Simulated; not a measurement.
# Sn2HBr3: results and run times by method

The system is a crystal of composition Sn2HBr3. A run at the r²SCAN level (12 atoms, 4×6×4 k mesh) needed 3.8 min, on 1 thread of an Intel Xeon at 2.5 GHz (Skylake/Cascade Lake).

Cell: 12 atoms, space group P2_1/m, edges of 8.356, 4.226 and 10.680 Å, angles of 90°, 92.1° and 90°, 31.41 Å³ per atom. Single points with forces and stress, computed with an electronic-structure code. Settings: a 4×6×4 k mesh; no spin polarisation. Each run used 1 thread of an Intel Xeon at 2.5 GHz (Skylake/Cascade Lake).

| Method | Basis | Gap (eV) | Pressure (GPa) | Largest force (eV/Å) | Wall time | Notes |
| --- | --- | --- | --- | --- | --- | --- |
| PBE | PAW, 420 eV | 1.59 | 0.0 | 0.006 | 9.2 min | also bands on a path, DOS, populations and fields on a grid |
| r²SCAN | PAW, 500 eV | 1.80 | −0.9 | 0.254 | 3.8 min |  |

No cost ratio is given, since the runs differ in settings.

The r²SCAN run was launched with `dft run input.yaml --threads 1 --pin off --max-ram 2560MiB --backend cpu --events-out ev --progress --plain --runs-dir out`.

Times are wall-clock times, each measured once on a host shared with other jobs, which makes it rough. The times of the program are those of a development build of December 2026. Gaps are read on the k mesh, which can miss the band edges. The results hold for the settings shown, and need not be converged.
